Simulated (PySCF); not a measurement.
Timings for C4H9FN: r²SCAN and ωB97X

C4H9FN (SMILES C=C(F)C(C)[NH3+]) has 15 atoms, and is taken here with a charge of +1 and with spin multiplicity 1. A run at the ωB97X-D3(BJ)/ma-def2-SVP level (153 basis functions) took 7.5 s in PySCF, on 1 thread of an Arm Neoverse V2. Every run below took under a minute.

Neighbour distances include: C–F 1.34 Å, C–N 1.52 Å, C–C 1.32 to 1.52 Å, N–H 1.03 Å. Single points, computed with PySCF 2.14.0 (with in-house routines). Settings: density fitting. Each run used 1 thread of an Arm Neoverse V2.

Method        Basis                        Energy (hartree)  HOMO–LUMO gap (eV)  Wall time
r²SCAN        aug-pcseg-1 (219 functions)  −311.94381        5.73                44 s
ωB97X-D3(BJ)  ma-def2-SVP (153 functions)  −312.06226        11.54               7.5 s

No cost ratio is given, since the runs differ in settings.

Each time is the wall time of a single run on a host shared with other jobs, which makes it rough. The results hold for the settings shown, and need not be converged.
